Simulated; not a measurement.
# CdB9: results and run times by method

CdB9 has 10 atoms, and is taken here with a charge of +1 and with spin multiplicity 1. A run at the PBE0-D4/def2-TZVP level (319 basis functions) took 12 s, on 6 threads of an AMD EPYC. Every run below took under a minute.

Neighbour distances: Cd–B 2.31 Å, B–B 1.57 to 1.95 Å. Single points, run with an electronic-structure code. Settings: def2-TZVP (319 functions); no search from other starts; core potential. Each one ran with 6 threads of an AMD EPYC.

| Method | Energy (hartree) | HOMO–LUMO gap (eV) | Wall time | Notes |
| --- | --- | --- | --- | --- |
| PBE-D4 | −390.68360 | 1.55 | 6.5 s | started from an earlier run |
| B97M-V | −391.14433 | 1.67 | 18 s | started from an earlier run |
| PBE0-D4 | −390.69778 | 3.03 | 12 s |  |

No ratio to PBE-D4 is drawn for B97M-V or PBE0-D4, because of different settings or a start from an earlier run.

The PBE0-D4 run was launched with `dft run in.yaml --threads 6 --pin off --events-out ev --progress --plain --max-ram 7833MiB`.

Times are wall-clock times, each measured once on a shared host, where other jobs can slow it. The program was a development build of December 2026, and later builds may differ in speed. The results hold for the settings shown, and need not be converged.
